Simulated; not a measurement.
# ZrCl3F at 5 levels of theory: results, times and hardware

ZrCl3F has 5 atoms, and is taken here as neutral and with spin multiplicity 3, which need not be its ground state. A run at the CCSD(T)/def2-SVP level (99 basis functions) finished in 51 s, on 2 threads of an Arm Neoverse V2. Every run below took under a minute.

Neighbour distances: Zr–Cl 2.33 Å, Zr–F 1.88 Å. Single points, computed with an electronic-structure code. Settings: def2-TZVP (182 functions); unrestricted; no search from other starts; core potential. Each run used 4 threads of an Arm Neoverse V2.

| Method | Energy (hartree) | Wall time | Notes |
| --- | --- | --- | --- |
| PBE-D4 | −1527.09289 | 9.5 s | started from an earlier run |
| r²SCAN-D4 | −1527.62088 | 24 s | started from an earlier run |
| PBE0-D4 | −1527.15940 | 19 s |  |

No ratio to PBE-D4 is drawn for r²SCAN-D4 or PBE0-D4, because of different settings or a start from an earlier run.

Another geometry was used too. Neighbour distances: Zr–Cl 2.35 to 2.54 Å, Zr–F 1.89 Å. Single points, run with an electronic-structure code. Settings: unrestricted; core potential. Each run used 2 threads of an Arm Neoverse V2.

| Method | Basis | Energy (hartree) | Correlation energy (hartree) | Wall time | Notes |
| --- | --- | --- | --- | --- | --- |
| MP2 | def2-TZVPP (213 functions) | −1525.89414 | −1.12697 | 39 s | 16 frozen orbitals |
| CCSD(T) | def2-SVP (99 functions) | −1525.01136 | −0.85076 | 51 s | 16 frozen orbitals |

No ratio is drawn from the two times, since the runs differ in settings.

The CCSD(T)/def2-SVP run was launched with `dft run input.yaml --threads 2 --pin off --max-ram 5220MiB --events-out events.jsonl --progress --plain --runs-dir runs`.

Each time is the wall time of a single run on a shared host, where other jobs can slow it. The program was a development build of December 2026, and later builds may differ in speed. Unless noted, its times include a search for a lower state from other starts. Results belong to these settings; their convergence is not shown here.
